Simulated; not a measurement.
# Timings for B6H: PBE, PBE0 and more

B6H has 7 atoms, and is taken here as neutral and with spin multiplicity 2. A run at the PBE0-D4/def2-TZVP level (192 basis functions) needed 4.3 s, on 4 threads of an Arm Neoverse V2, building on an earlier run. Every run below took under a minute.

Neighbour distances: B–B 1.56 to 2.05 Å, B–H 1.19 Å. Single points, computed with an electronic-structure code. Settings: def2-TZVP (192 functions); unrestricted; no search from other starts; started from an earlier run. Each run used 4 threads of an Arm Neoverse V2.

| Method | Energy (hartree) | Wall time |
| --- | --- | --- |
| PBE-D4 | −149.27047 | 2.5 s |
| r²SCAN-D4 | −149.40435 | 12 s |
| PBE0-D4 | −149.28677 | 4.3 s |

No ratio to PBE-D4 is drawn for r²SCAN-D4 or PBE0-D4, because of a start from an earlier run.

The PBE0-D4 run was launched with `dft run in.yaml --threads 4 --pin off --events-out ev --progress --plain --max-ram 3916MiB`.

Times are wall-clock times, each measured once on a shared host, where other jobs can slow it. The times of the program are those of a development build of December 2026. Results belong to these settings; their convergence is not shown here.
